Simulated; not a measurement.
# Si2NH6Br at 2 levels of theory: results, times and hardware

Si2NH6Br (SMILES N[SiH]([SiH3])Br) has 10 atoms, and is taken here as neutral and with spin multiplicity 3, which need not be its ground state. A run at the r²SCAN-D4/def2-SVP level (112 basis functions) finished in 12 s, on 2 threads of an Arm Neoverse V1. Every run below took under five minutes.

Neighbour distances include: Si–Br 2.26 Å, Si–Si 2.34 Å, Si–N 1.71 Å, Si–H 1.48 to 1.49 Å. Single point with forces, run with an electronic-structure code. Settings: def2-TZVPD (234 functions); unrestricted. B97M-V took 59 s on 4 threads of an Intel Xeon at 2.8 GHz. Result: energy −3210.79998 hartree, dipole 0.91 D.

Another geometry was used too. Neighbour distances include: Si–Br 2.27 Å, Si–Si 2.30 Å, Si–N 1.72 Å, Si–H 1.46 to 1.47 Å. Single point, computed with an electronic-structure code. Settings: def2-SVP (112 functions); unrestricted; no search from other starts. r²SCAN-D4 took 12 s on 2 threads of an Arm Neoverse V1. Result: energy −3210.72733 hartree.

The r²SCAN-D4/def2-SVP run was launched with `dft run input.yaml --threads 2 --pin off --max-ram 4350MiB --events-out events.jsonl --progress --plain --runs-dir runs`.

Times are wall-clock times, each measured once on a shared host, where other jobs can slow it. The times of the program are those of a development build of December 2026. Unless noted, its times include a search for a lower state from other starts. The results hold for the settings shown, and need not be converged.
